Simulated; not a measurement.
How long does r²SCAN take for Sn2H2O3Cl2?

Sn2H2O3Cl2 has 9 atoms, and is taken here as neutral and with spin multiplicity 1. A run at the r²SCAN-D4/def2-SVP level (140 basis functions) needed 6.0 s, on 2 threads of an Intel Xeon at 2.5 GHz (Skylake/Cascade Lake). Every run below took under ten seconds.

Neighbour distances: Sn–Sn 3.41 Å, Sn–Cl 2.33 to 2.75 Å, Sn–O 1.81 to 2.31 Å, O–H 0.96 Å. Single points, run with an electronic-structure code. Hardware for each run: 2 threads of an Intel Xeon at 2.5 GHz (Skylake/Cascade Lake).

Method     Basis                     Energy (hartree)  Wall time  Notes
r²SCAN-D4  def2-SVP (140 functions)  −1575.55183       6.0 s      no search from other starts; core potential
HF         STO-3G (89 functions)     −13058.60863      4.8 s

No ratio is drawn from the two times, since the runs differ in settings.

The r²SCAN-D4/def2-SVP run was launched with:
    dft run input.yaml --threads 2 --pin off --max-ram 4350MiB --events-out events.jsonl --progress --plain --runs-dir runs

Times are wall-clock times, each measured once on a shared host, where other jobs can slow it. The program was a development build of December 2026, and later builds may differ in speed. Unless noted, its times include a search for a lower state from other starts. The results hold for the settings shown, and need not be converged.
